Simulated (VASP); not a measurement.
# What PBE and r²SCAN cost for PmO

The system is a crystal of composition PmO. A run at the r²SCAN+U level (2 atoms, 7×7×6 k mesh) needed 37 s in VASP, with 1 MPI rank on an Intel Xeon 6975P-C (Granite Rapids).

Cell: 2 atoms, space group P-6m2, edges of 3.156, 3.156 and 3.080 Å, angles of 90°, 90° and 120°, 13.28 Å³ per atom. Single points with forces and stress, run with VASP 6.6.1. Settings: plane waves to 520 eV with PAW (O, Pm); a 7×7×6 k mesh. Hardware for each run: 1 MPI rank on an Intel Xeon 6975P-C (Granite Rapids).
- PBE (noncollinear spin; also populations): 14 min; no gap, pressure 30.4 GPa
- r²SCAN+U (U = 3 eV on Pm; no spin polarisation; also fields on a grid): 37 s; no gap, pressure 27.7 GPa

No ratio is drawn from the two times, since the runs differ in settings.

The r²SCAN+U run was launched with `mpirun -np 1 vasp_std > vasp.out`.

Each time is the wall time of a single run on a host shared with other jobs, which makes it rough. Some runs may not have reached the lowest state. The results hold for the settings shown, and need not be converged.
